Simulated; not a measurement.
# Timings for PtAu2: PBE, CCSD(T) and more

PtAu2 has 3 atoms, and is taken here as neutral and with spin multiplicity 1. A run at the CCSD(T)/def2-TZVP level (120 basis functions) needed 19 s, on 2 threads of an Arm Neoverse V1, building on an earlier run. Every run below took under a minute.

Neighbour distances: Au–Au 2.86 Å, Pt–Au 2.58 Å. Single points, computed with an electronic-structure code. Settings: def2-TZVP (120 functions); no search from other starts; core potential; started from an earlier run. Each run used 2 threads of an Arm Neoverse V1.

| Method | Energy (hartree) | Correlation energy (hartree) | HOMO–LUMO gap (eV) | Dipole (D) | Wall time | Notes |
| --- | --- | --- | --- | --- | --- | --- |
| BLYP-D4 | −390.80972 | – | 0.51 | – | 2.5 s |  |
| PBE-D4 | −390.97210 | – | 0.56 | – | 2.7 s |  |
| B97M-V | −390.78912 | – | 0.86 | – | 10 s |  |
| r²SCAN-D4 | −390.99753 | – | 0.86 | 0.73 | 6.0 s | also forces |
| HF | −388.00240 | – | 7.65 | – | 1.3 s |  |
| B3LYP-D4 | −390.98058 | – | 2.12 | – | 3.2 s |  |
| BHLYP-D4 | −390.40680 | – | 4.42 | – | 4.1 s |  |
| r²SCANh-D4 | −390.91878 | – | 1.63 | – | 5.5 s |  |
| PBE-QIDH | −390.24277 | – | – | – | 6.0 s | no frozen orbitals |
| RPA@PBE | −389.57738 | −1.64590 | – | – | 5.5 s | no frozen orbitals |
| CCSD(T) | −389.22752 | −1.22512 | – | – | 19 s | no frozen orbitals |

No ratio to PBE-D4 is drawn for the higher levels, because of different settings or a start from an earlier run.

The CCSD(T) run was launched with `dft run in.yaml --threads 2 --pin off --events-out ev --progress --plain --max-ram 4352MiB`.

Each time is the wall time of a single run on a host shared with other jobs, which makes it rough. The times of the program are those of a development build of December 2026. The results hold for the settings shown, and need not be converged.
